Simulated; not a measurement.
# What PBE and CCSDTQ cost for GaAsH2

GaAsH2 has 4 atoms, and is taken here as neutral and with spin multiplicity 3, which need not be its ground state. A run at the CCSDTQ/cc-pVDZ level (64 basis functions) finished in 34 s, on one NVIDIA H100 GPU and 2 threads of an AMD EPYC 7R13 (Zen 3). Every run below took under a minute.

Neighbour distances: Ga–As 2.22 Å, As–H 1.55 Å, Ga–H 1.56 Å. Single points, run with an electronic-structure code.

| Method | Basis | Energy (hartree) | Correlation energy (hartree) | Wall time | Hardware | Notes |
| --- | --- | --- | --- | --- | --- | --- |
| PBE | cc-pVTZ (114 functions) | −4161.27155 | – | 14 s | 1 × NVIDIA H100 + 2 threads, AMD EPYC 7R13 (Zen 3) | unrestricted |
| r²SCAN | cc-pVTZ (114 functions) | −4161.88432 | – | 13 s | 1 × NVIDIA H100 + 2 threads, AMD EPYC 7R13 (Zen 3) | unrestricted |
| HF | cc-pVTZ (114 functions) | −4158.60566 | – | 17 s | 1 thread, AMD EPYC 7R13 (Zen 3) | unrestricted |
| B3LYP | cc-pVTZ (114 functions) | −4161.99655 | – | 7.0 s | 1 × NVIDIA H100 + 2 threads, AMD EPYC 7R13 (Zen 3) | unrestricted |
| PBE0 | cc-pVTZ (114 functions) | −4161.37821 | – | 7.5 s | 1 × NVIDIA H100 + 2 threads, AMD EPYC 7R13 (Zen 3) | unrestricted |
| ωB97M-V | cc-pVTZ (114 functions) | −4161.66532 | – | 13 s | 1 × NVIDIA H100 + 2 threads, AMD EPYC 7R13 (Zen 3) | unrestricted |
| B2PLYP | cc-pVTZ (114 functions) | −4161.06847 | – | 12 s | 1 × NVIDIA H100 + 2 threads, AMD EPYC 7R13 (Zen 3) | 28 frozen orbitals; unrestricted |
| RPA@PBE | cc-pVTZ (114 functions) | −4158.92927 | −0.36676 | 10 s | 1 × NVIDIA H100 + 2 threads, AMD EPYC 7R13 (Zen 3) | 28 frozen orbitals; unrestricted |
| CCSD(T) | cc-pVTZ (114 functions) | −4158.82217 | −0.21652 | 23 s | 1 × NVIDIA H100 + 2 threads, AMD EPYC 7R13 (Zen 3) | 28 frozen orbitals; unrestricted |
| CCSDT(Q) | cc-pVTZ (114 functions) | −4158.82386 | −0.21820 | 52 s | 1 × NVIDIA H100 + 2 threads, AMD EPYC 7R13 (Zen 3) | 28 frozen orbitals; unrestricted |
| CCSDTQ | cc-pVDZ (64 functions) | −4158.63797 | −0.18395 | 34 s | 1 × NVIDIA H100 + 2 threads, AMD EPYC 7R13 (Zen 3) | 28 frozen orbitals; restricted open-shell |

No ratio to PBE/cc-pVTZ is drawn for the higher levels, because of different settings or searches for a lower state. CCSDT(Q)/cc-pVTZ lies 1.69 millihartree below CCSD(T)/cc-pVTZ. A busy host probably lengthened the runs of PBE/cc-pVTZ and r²SCAN/cc-pVTZ.

The CCSDTQ/cc-pVDZ run was launched with `dft run in.yaml --threads 2 --pin off --events-out ev --progress --plain --max-ram 24576MiB --backend cuda --devices 0, --max-vram 18GiB`.

Times are wall-clock times, each measured once on a host shared with other jobs, which makes it rough. Other jobs may have used the GPU too. The times of the program are those of a development build of December 2026. Unless noted, its times include a search for a lower state from other starts. The results hold for the settings shown, and need not be converged.
